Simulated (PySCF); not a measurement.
# The cost of calculations on C2H3NO2

C2H3NO2 (SMILES O=CNC=O) has 8 atoms, and is taken here as neutral and with spin multiplicity 1. An NMR calculation at the PBE0/pcSseg-2 level (222 basis functions) finished in 18 s in PySCF, on 1 thread of an Arm Neoverse V1. Every run below took under a minute.

Neighbour distances: C–O 1.19 Å, C–N 1.39 Å, N–H 1.01 Å, C–H 1.11 Å. NMR calculations, run with PySCF 2.14.0 (with in-house routines). Settings: pcSseg-2 (222 functions); density fitting. Hardware for each run: 1 thread of an Arm Neoverse V1.

| Method | Mean C shielding (ppm) | Mean H shielding (ppm) | HOMO–LUMO gap (eV) | Wall time | Notes |
| --- | --- | --- | --- | --- | --- |
| KT3 | 34.1 | 23.77 | 3.93 | 25 s |  |
| B97-2 | 26.5 | 23.76 | 6.03 | 16 s |  |
| PBE0 | 24.1 | 23.61 | 6.37 | 18 s | also field gradients |
| ωB97X-D | 22.7 | 23.77 | 10.15 | 21 s |  |

At the same numerical settings on the same kind of machine, ωB97X-D took about 0.84 times as long as KT3. A ratio under one can come from fewer iterations or a quieter host. No ratio to KT3 is drawn for PBE0, since the runs differ in settings.

Times are wall-clock times, each measured once on a shared host, where other jobs can slow it. Results belong to these settings; their convergence is not shown here.
